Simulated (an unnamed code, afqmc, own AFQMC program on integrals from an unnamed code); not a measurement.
# AlNH3 at 13 levels of theory: results, times and hardware

AlNH3 has 5 atoms, and is taken here with a charge of +1 and with spin multiplicity 3, which need not be its ground state. A run at the CCSDT(Q)/cc-pVTZ level (106 basis functions) needed 12 s in the unnamed code, on one NVIDIA H100 GPU and 2 threads of an AMD EPYC 7R13 (Zen 3).

Neighbour distances: Al–N 1.77 Å, Al–H 1.60 Å, N–H 1.01 Å. Single points, computed with the unnamed code. Settings: unrestricted.

| Method | Basis | Energy (hartree) | Correlation energy (hartree) | Wall time | Hardware | Notes |
| --- | --- | --- | --- | --- | --- | --- |
| BLYP | cc-pVTZ (106 functions) | −298.61887 | – | 2.7 s | 1 × NVIDIA H100 + 2 threads, AMD EPYC 7R13 (Zen 3) |  |
| PBE | cc-pVTZ (106 functions) | −298.42208 | – | 3.1 s | 1 × NVIDIA H100 + 2 threads, AMD EPYC 7R13 (Zen 3) |  |
| r²SCAN | cc-pVTZ (106 functions) | −298.57931 | – | 2.5 s | 1 × NVIDIA H100 + 2 threads, AMD EPYC 7R13 (Zen 3) |  |
| HF | cc-pVTZ (106 functions) | −297.83700 | – | 2.3 s | 1 thread, AMD EPYC 7R13 (Zen 3) |  |
| B3LYP | cc-pVTZ (106 functions) | −298.65928 | – | 1.9 s | 1 × NVIDIA H100 + 2 threads, AMD EPYC 7R13 (Zen 3) |  |
| PBE0 | cc-pVTZ (106 functions) | −298.45549 | – | 1.9 s | 1 × NVIDIA H100 + 2 threads, AMD EPYC 7R13 (Zen 3) |  |
| ωB97M-V | cc-pVTZ (106 functions) | −298.58596 | – | 2.7 s | 1 × NVIDIA H100 + 2 threads, AMD EPYC 7R13 (Zen 3) |  |
| B2PLYP | cc-pVTZ (106 functions) | −298.47424 | – | 1.7 s | 1 × NVIDIA H100 + 2 threads, AMD EPYC 7R13 (Zen 3) | 6 frozen orbitals |
| MP2 | cc-pVDZ (47 functions) | −297.97803 | −0.17456 | 4.5 s | 1 thread, Intel Xeon at 2.5 GHz | 6 frozen orbitals |
| RPA@PBE | cc-pVTZ (106 functions) | −298.24754 | −0.44870 | 3.5 s | 1 × NVIDIA H100 + 2 threads, AMD EPYC 7R13 (Zen 3) | 6 frozen orbitals |
| CCSD(T) | cc-pVTZ (106 functions) | −298.09108 | −0.25408 | 3.6 s | 1 × NVIDIA H100 + 2 threads, AMD EPYC 7R13 (Zen 3) | 6 frozen orbitals |
| CCSD(T) | def2-QZVPP (217 functions) | −298.11477 | −0.26811 | 8.5 s | 1 × NVIDIA H100 + 1 thread, AMD EPYC 7R13 (Zen 3) | 6 frozen orbitals |
| CCSDT(Q) | cc-pVTZ (106 functions) | −298.09198 | −0.25498 | 12 s | 1 × NVIDIA H100 + 2 threads, AMD EPYC 7R13 (Zen 3) | 6 frozen orbitals |

No ratio to PBE/cc-pVTZ is drawn for the higher levels, because of different hardware or settings or searches for a lower state. CCSDT(Q)/cc-pVTZ lies 0.90 millihartree below CCSD(T)/cc-pVTZ. A busy host probably lengthened the run of MP2/cc-pVDZ.

The geometry is the same as above. Single point, run with afqmc (an in-house AFQMC program). Settings: cc-pVDZ (47 functions); unrestricted; 10 correlated electrons; integrals made beforehand. AFQMC/CISD (phaseless, with the CISD trial state; statistical error 0.05 millihartree) result: energy −298.01114 hartree.

The CCSDT(Q)/cc-pVTZ run was launched with `dft run in.yaml --threads 2 --pin off --events-out ev --progress --plain --max-ram 15360MiB --backend cuda --devices 0, --max-vram 18GiB`.

Each time is the wall time of a single run on a shared host, where other jobs can slow it. Other jobs may have used the GPU too. The unnamed code was a development build of December 2026, and later builds may differ in speed. Unless noted, its times include a search for a lower state from other starts. Results belong to these settings; their convergence is not shown here.
